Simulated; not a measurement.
# How long does CCSD(T) take for CoSi3?

CoSi3 has 4 atoms, and is taken here as neutral and with spin multiplicity 2. A run at the CCSD(T)/def2-TZVP level (156 basis functions) needed 3.5 min, on 4 threads of an Arm Neoverse V1, building on an earlier run. Every run below took under five minutes.

Neighbour distances: Co–Si 2.18 to 2.23 Å, Si–Si 2.30 to 2.42 Å. Single points, run with an electronic-structure code. Settings: def2-TZVP (156 functions); unrestricted; no search from other starts; started from an earlier run. Each one ran with 4 threads of an Arm Neoverse V1.
- PBE-D4 (also forces): 10 s; energy −2250.57208 hartree, dipole 3.07 D
- r²SCAN-D4: 19 s; energy −2251.12350 hartree
- BHLYP-D4: 17 s; energy −2251.12877 hartree
- CAM-B3LYP-D4: 17 s; energy −2251.27203 hartree
- PBE0-D4: 15 s; energy −2250.61134 hartree
- CCSD(T) (20 frozen orbitals): 3.5 min; energy −2248.95014 hartree, correlation energy −0.90193 hartree

No ratio to PBE-D4 is drawn for the higher levels, since the runs differ in settings. ⟨S²⟩ of the unrestricted determinant reaches 1.86, against 0.75 for a pure spin state. The T1 diagnostic reaches 0.071, so coupled cluster is less dependable here than usual.

The CCSD(T) run was launched with `dft run in.yaml --threads 4 --pin off --events-out ev --progress --plain --max-ram 3916MiB`.

Each time is the wall time of a single run on a shared host, where other jobs can slow it. The times of the program are those of a development build of December 2026. Results belong to these settings; their convergence is not shown here.
